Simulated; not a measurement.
# Timings for Na4Ge2As: PBE and r²SCAN

The system is a crystal of composition Na4Ge2As. A run at the r²SCAN level (7 atoms, 6×6×6 k mesh) needed 39 s, on 1 thread of an AMD EPYC 9R45 (Zen 5). Every run below took under a minute.

Starting cell: 7 atoms, space group C2, edges of 5.255, 5.255 and 6.894 Å, angles of 96°, 96° and 69.8°, 25.31 Å³ per atom. Relaxation of cell and atoms, computed with an electronic-structure code. Settings: plane waves to 420 eV with PAW; a 4×4×4 k mesh; no spin polarisation. PBE took 44 s on 1 thread of an AMD EPYC 9R45 (Zen 5). Result: relaxed volume 25.96 Å³/atom, no gap.

Another cell: 7 atoms, space group C2, edges of 5.357, 5.357 and 7.004 Å, angles of 97.3°, 97.3° and 66.4°, 26.03 Å³ per atom. Single point with forces and stress, computed with an electronic-structure code. Settings: plane waves to 500 eV with PAW; a 6×6×6 k mesh; no spin polarisation. r²SCAN took 39 s on 1 thread of an AMD EPYC 9R45 (Zen 5). Result: no gap, pressure −1.0 GPa, largest force 0.275 eV/Å.

The r²SCAN run was launched with `dft run input.yaml --threads 1 --pin off --max-ram 2560MiB --backend cpu --events-out ev --progress --plain --runs-dir out`.

Times are wall-clock times, each measured once on a host shared with other jobs, which makes it rough. The program was a development build of December 2026, and later builds may differ in speed. Results belong to these settings; their convergence is not shown here.
